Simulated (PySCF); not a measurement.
# The cost of calculations on CH3F3SSi

CH3F3SSi (SMILES FC(F)(F)[SiH2]S) has 9 atoms, and is taken here as neutral and with spin multiplicity 1. An NMR calculation at the PBE0/pcSseg-1 level (131 basis functions) finished in 16 s in PySCF, on 1 thread of an Arm Neoverse N1.

Neighbour distances include: Si–S 2.13 Å, Si–C 1.93 Å, C–F 1.34 Å, S–H 1.35 Å. NMR calculations, computed with PySCF 2.14.0 (with in-house routines). Settings: density fitting. Each one ran with 1 thread of an Arm Neoverse N1.
- KT3 (pcSseg-2, 272 functions): 68 s; mean C shielding 45.9 ppm, mean H shielding 28.06 ppm, HOMO–LUMO gap 5.69 eV
- PBE0 (pcSseg-1, 131 functions; continuum solvent, methanol): 16 s; mean C shielding 50.9 ppm, mean H shielding 27.46 ppm, HOMO–LUMO gap 7.99 eV

No cost ratio is given, since the runs differ in settings.

Times are wall-clock times, each measured once on a host shared with other jobs, which makes it rough. The results hold for the settings shown, and need not be converged.
